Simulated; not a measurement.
# Y32N31Br at 2 levels of theory: results, times and hardware

The system is a supercell of composition Y32N31Br with a charge of +1 per cell. A run at the HSE06 level (64 atoms, 1×1×1 shifted k mesh) took 59 s, on one NVIDIA GB300 GPU and 8 threads of an Arm Neoverse V2. Every run below took under five minutes.

Cell: 64 atoms, edges of 9.713 Å, angles of 90°, 14.32 Å³ per atom. Single point with forces, populations and analysis of states, computed with an electronic-structure code. Settings: plane waves to 420 eV with PAW; a 1×1×1 shifted k mesh; spin-polarised; symmetry off. HSE06 took 59 s on one NVIDIA GB300 GPU and 8 threads of an Arm Neoverse V2. Result: gap 0.28 eV, largest force 0.176 eV/Å, net moment 1.00 μB.

At one k point in this cell, the results of HSE06 may be off.

Starting cell: 64 atoms, edges of 9.713 Å, angles of 90°, 14.32 Å³ per atom. Its atoms' positions may differ from those above. Relaxation of the atoms, run with an electronic-structure code. Further output: populations. Settings: plane waves to 420 eV with PAW; a 1×1×1 shifted k mesh; spin-polarised; symmetry off. PBEsol took 12 s on one NVIDIA GB300 GPU and 8 threads of an Arm Neoverse V2. Result: gap 0.04 eV, net moment 0.85 μB.

The HSE06 run was launched with `dft run in.yaml --threads 8 --pin off --max-ram 118750MiB --runs-dir r --events-out ev --progress --plain --backend cuda --devices 0,`.

Each time is the wall time of a single run on a host shared with other jobs, which makes it rough. Other jobs may have used the GPU too. The program was a development build of December 2026, and later builds may differ in speed. With spin, its times can include a search for a lower state. Gaps lie between the cell's highest filled and lowest empty level on the k mesh. Results belong to these settings; their convergence is not shown here.
